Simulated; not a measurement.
# How long does r²SCAN take for YCo2Pb2?

The system is a crystal of composition YCo2Pb2. A run at the r²SCAN level (5 atoms, 6×6×6 k mesh) needed 85 s, on 1 thread of an Intel Xeon Platinum 8259CL (Cascade Lake). Every run below took under five minutes.

Starting cell: 5 atoms, space group I4/mmm, edges of 5.940 Å, angles of 138.7°, 138.7° and 59.9°, 18.11 Å³ per atom. Relaxation of cell and atoms, run with an electronic-structure code. Further output: populations. Settings: plane waves to 420 eV with PAW; a 6×6×6 k mesh; spin-polarised. PBEsol took 2.2 min on 1 thread of an Arm Neoverse V1. Result: relaxed volume 20.30 Å³/atom, no gap, net moment 1.30 μB.

Another cell: 5 atoms, space group I4/mmm, edges of 5.961 Å, angles of 138.5°, 138.5° and 60.1°, 18.38 Å³ per atom. Single point with forces, stress and populations, computed with an electronic-structure code. Settings: plane waves to 500 eV with PAW; a 6×6×6 k mesh; spin-polarised. r²SCAN took 85 s on 1 thread of an Intel Xeon Platinum 8259CL (Cascade Lake). Result: no gap, pressure 16.5 GPa, largest force 3.521 eV/Å, net moment 2.10 μB.

The forces show that the atoms are well away from equilibrium.

The r²SCAN run was launched with `dft run input.yaml --threads 1 --pin off --max-ram 2560MiB --backend cpu --events-out ev --progress --plain --runs-dir out`.

Times are wall-clock times, each measured once on a shared host, where other jobs can slow it. The times of the program are those of a development build of December 2026. With spin, its times can include a search for a lower state. Some runs may not have reached the lowest state. Results belong to these settings; their convergence is not shown here.
